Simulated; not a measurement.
How long does r²SCAN take for SnSi2NH?

SnSi2NH (SMILES [H][Si-]=[N+]1[Si]#[Sn]1) has 5 atoms, and is taken here as neutral and with spin multiplicity 1. A run at the r²SCAN-D4/def2-SVP level (81 basis functions) needed 0.92 s, on 2 threads of an Intel Xeon 6975P-C (Granite Rapids). Every run below took under ten seconds.

Neighbour distances: Sn–Si 2.54 Å, Sn–N 2.12 Å, Si–N 1.70 to 1.74 Å, Si–H 1.51 Å. Single points, run with an electronic-structure code. Each one ran with 2 threads of an Intel Xeon 6975P-C (Granite Rapids).

Method     Basis                    Energy (hartree)  HOMO–LUMO gap (eV)  Wall time  Notes
r²SCAN-D4  def2-SVP (81 functions)  −848.36067        1.30                0.92 s     no search from other starts; core potential
HF         STO-3G (51 functions)    −6588.72896       –                   0.30 s

No ratio is drawn from the two times, since the runs differ in settings.

The r²SCAN-D4/def2-SVP run was launched with:
    dft run input.yaml --threads 2 --pin off --max-ram 4350MiB --events-out events.jsonl --progress --plain --runs-dir runs

Times are wall-clock times, each measured once on a host shared with other jobs, which makes it rough. The times of the program are those of a development build of December 2026. Unless noted, its times include a search for a lower state from other starts. The results hold for the settings shown, and need not be converged.
